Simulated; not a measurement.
# What PBEsol and r²SCAN cost for Mg3Ga

The system is a crystal of composition Mg3Ga. A run at the r²SCAN level (4 atoms, 10×8×8 k mesh) took 64 s, on 1 thread of an Intel Xeon 6975P-C (Granite Rapids). Every run below took under five minutes.

Cell: 4 atoms, space group Pmm2, edges of 3.281, 4.845 and 5.105 Å, angles of 90°, 20.29 Å³ per atom. Single points with forces, stress, Bader charges and fields on a grid, computed with an electronic-structure code. Settings: plane waves to 500 eV with PAW; a 10×8×8 k mesh; no spin polarisation. Hardware for each run: 1 thread of an Intel Xeon 6975P-C (Granite Rapids).
- PBEsol: 48 s; no gap, pressure 0.3 GPa, largest force 0.030 eV/Å
- r²SCAN: 64 s; no gap, pressure 0.3 GPa, largest force 0.019 eV/Å

No ratio is drawn from the two times, since the runs differ in settings.

The r²SCAN run was launched with `dft run input.yaml --threads 1 --pin off --max-ram 2560MiB --backend cpu --events-out ev --progress --plain --runs-dir out`.

Times are wall-clock times, each measured once on a shared host, where other jobs can slow it. The times of the program are those of a development build of December 2026. Results belong to these settings; their convergence is not shown here.
